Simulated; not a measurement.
# C2H4AlFO at 11 levels of theory: results, times and hardware

C2H4AlFO (SMILES [OH][AlH][CH]=CF) has 9 atoms, and is taken here as neutral and with spin multiplicity 1. A run at the CCSD(T)/def2-TZVPP level (222 basis functions) finished in 2.1 min, on 2 threads of an Arm Neoverse V2.

Neighbour distances include: Al–O 1.70 Å, Al–C 1.92 Å, C–F 1.34 Å, C–C 1.33 Å. Single points, computed with an electronic-structure code. Each run used 2 threads of an Arm Neoverse V2.

| Method | Basis | Energy (hartree) | Correlation energy (hartree) | HOMO–LUMO gap (eV) | Dipole (D) | Wall time | Notes |
| --- | --- | --- | --- | --- | --- | --- | --- |
| LDA | def2-TZVPP (222 functions) | −493.30801 | – | 4.62 | – | 1.4 s |  |
| BLYP-D4 | def2-TZVPP (222 functions) | −496.23107 | – | 4.62 | – | 2.4 s |  |
| B97M-V | def2-TZVPP (222 functions) | −496.15180 | – | 5.09 | – | 11 s |  |
| r²SCAN-D4 | def2-TZVPP (222 functions) | −496.11388 | – | 5.15 | 1.69 | 5.5 s | also forces |
| HSE06-D4 | def2-TZVPP (222 functions) | −495.86203 | – | 5.92 | – | 3.6 s |  |
| PBE0-D4 | def2-TZVPP (222 functions) | −495.88023 | – | 6.70 | – | 3.2 s |  |
| r²SCANh-D4 | def2-TZVPP (222 functions) | −496.09737 | – | 5.90 | – | 6.0 s |  |
| PBE-QIDH | def2-TZVPP (222 functions) | −495.75280 | – | – | – | 6.0 s | 9 frozen orbitals |
| MP2 | def2-QZVPP (418 functions) | −495.40962 | −0.95340 | – | – | 21 s | 9 frozen orbitals |
| RPA@PBE | def2-TZVPP (222 functions) | −495.77777 | −1.39994 | – | – | 8.0 s | 9 frozen orbitals |
| CCSD(T) | def2-TZVPP (222 functions) | −495.37949 | −0.94208 | – | – | 2.1 min | 9 frozen orbitals |

On like hardware and at like settings, PBE-QIDH/def2-TZVPP took about 4.5 times as long as LDA/def2-TZVPP, RPA@PBE/def2-TZVPP about 5.9 times and CCSD(T)/def2-TZVPP about 92 times. No ratio to LDA/def2-TZVPP is drawn for r²SCAN-D4/def2-TZVPP or MP2/def2-QZVPP, since the runs differ in settings.

The CCSD(T)/def2-TZVPP run was launched with `dft run in.yaml --threads 2 --pin off --events-out ev --progress --plain --max-ram 4352MiB`.

Each time is the wall time of a single run on a shared host, where other jobs can slow it. The times of the program are those of a development build of December 2026. Unless noted, its times include a search for a lower state from other starts. Results belong to these settings; their convergence is not shown here.
